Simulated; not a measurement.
Timings for CH5BLiS: r²SCAN, CCSD(T) and more

CH5BLiS (SMILES [Li][SH+]BC) has 9 atoms, and is taken here with a charge of +1 and with spin multiplicity 1. A run at the CCSD(T)/def2-TZVP level (143 basis functions) finished in 20 s, on 1 thread of an Intel Xeon Platinum 8259CL (Cascade Lake). Every run below took under a minute.

Neighbour distances include: B–S 1.83 Å, Li–S 2.36 Å, B–C 1.54 Å, S–H 1.35 Å. Single points, run with an electronic-structure code. Hardware for each run: 1 thread of an Intel Xeon Platinum 8259CL (Cascade Lake).

Method   Basis                       Energy (hartree)  Correlation energy (hartree)  HOMO–LUMO gap (eV)  Wall time  Notes
PBE0     def2-TZVPD (182 functions)  −471.29402        –                             7.71                7.8 s      also forces
CCSD(T)  def2-TZVP (143 functions)   −470.87637        −0.54158                      –                   20 s       7 frozen orbitals

No ratio is drawn from the two times, since the runs differ in settings.

Another geometry was used too. Neighbour distances include: B–S 1.79 Å, Li–S 2.30 Å, B–C 1.55 Å, S–H 1.33 Å. Single point, run with an electronic-structure code. Settings: def2-SVP (80 functions); no search from other starts. r²SCAN-D4 took 1.6 s on 1 thread of an Intel Xeon Platinum 8259CL (Cascade Lake). Result: energy −471.25282 hartree.

The CCSD(T)/def2-TZVP run was launched with:
    dft run input.yaml --threads 1 --pin off --max-ram 2610MiB --events-out events.jsonl --progress --plain --runs-dir runs

Each time is the wall time of a single run on a host shared with other jobs, which makes it rough. The program was a development build of December 2026, and later builds may differ in speed. Unless noted, its times include a search for a lower state from other starts. The results hold for the settings shown, and need not be converged.
